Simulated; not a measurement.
# Timings for C3H5Ge: HF and r²SCAN

C3H5Ge has 9 atoms, and is taken here with a charge of −1 and with spin multiplicity 1. A run at the r²SCAN-D4/def2-SVPD level (138 basis functions) finished in 4.2 s, on 2 threads of an Intel Xeon at 2.5 GHz (Skylake/Cascade Lake).

Neighbour distances: Ge–C 2.03 to 2.21 Å, C–C 1.42 Å, C–H 1.09 to 1.10 Å. No bond of normal length joins C3H4Ge and H, which come within 1.93 Å. Single points, run with an electronic-structure code. Hardware for each run: 2 threads of an Intel Xeon at 2.5 GHz (Skylake/Cascade Lake).
- r²SCAN-D4 (def2-SVPD, 138 functions; no search from other starts): 4.2 s; energy −2193.82335 hartree
- HF (STO-3G, 38 functions): 0.62 s; energy −2166.53633 hartree

No ratio is drawn from the two times, since the runs differ in settings.

The r²SCAN-D4/def2-SVPD run was launched with `dft run input.yaml --threads 2 --pin off --max-ram 4350MiB --events-out events.jsonl --progress --plain --runs-dir runs`.

Each time is the wall time of a single run on a host shared with other jobs, which makes it rough. The program was a development build of December 2026, and later builds may differ in speed. Unless noted, its times include a search for a lower state from other starts. The results hold for the settings shown, and need not be converged.
